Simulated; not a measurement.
The cost of calculations on AlSiH5S

AlSiH5S has 8 atoms, and is taken here with a charge of +1 and with spin multiplicity 2. A run at the CCSD(T)/def2-TZVPP level (196 basis functions) needed 4.8 min, on 2 threads of an Intel Xeon at 2.8 GHz. Every run below took under ten minutes.

Neighbour distances: Si–S 2.14 Å, Al–S 2.18 Å, Si–H 1.48 Å, Al–H 1.58 Å. Single points, computed with an electronic-structure code. Settings: unrestricted. Each run used 2 threads of an Intel Xeon at 2.8 GHz.

Method     Basis                       Energy (hartree)  Correlation energy (hartree)  Wall time  Notes
PBE-D4     def2-TZVPP (196 functions)  −932.37425        –                             11 s
r²SCAN-D4  def2-TZVPP (196 functions)  −932.75401        –                             19 s
B3LYP-D4   def2-TZVPP (196 functions)  −932.91274        –                             13 s
PBE0-D4    def2-TZVPP (196 functions)  −932.45888        –                             11 s
ωB97M-V    def2-TZVPP (196 functions)  −932.75742        –                             34 s
B2PLYP     def2-TZVPP (196 functions)  −932.46412        –                             13 s       15 frozen orbitals
MP2        def2-QZVPP (360 functions)  −931.45379        −0.36991                      2.8 min    15 frozen orbitals
CCSD(T)    def2-TZVPP (196 functions)  −931.47123        −0.41545                      4.8 min    15 frozen orbitals

No ratio to PBE-D4/def2-TZVPP is drawn for the higher levels, because of different settings or searches for a lower state.

The CCSD(T)/def2-TZVPP run was launched with:
    dft run in.yaml --threads 2 --pin off --events-out ev --progress --plain --max-ram 4352MiB

Times are wall-clock times, each measured once on a shared host, where other jobs can slow it. The program was a development build of December 2026, and later builds may differ in speed. Unless noted, its times include a search for a lower state from other starts. Results belong to these settings; their convergence is not shown here.
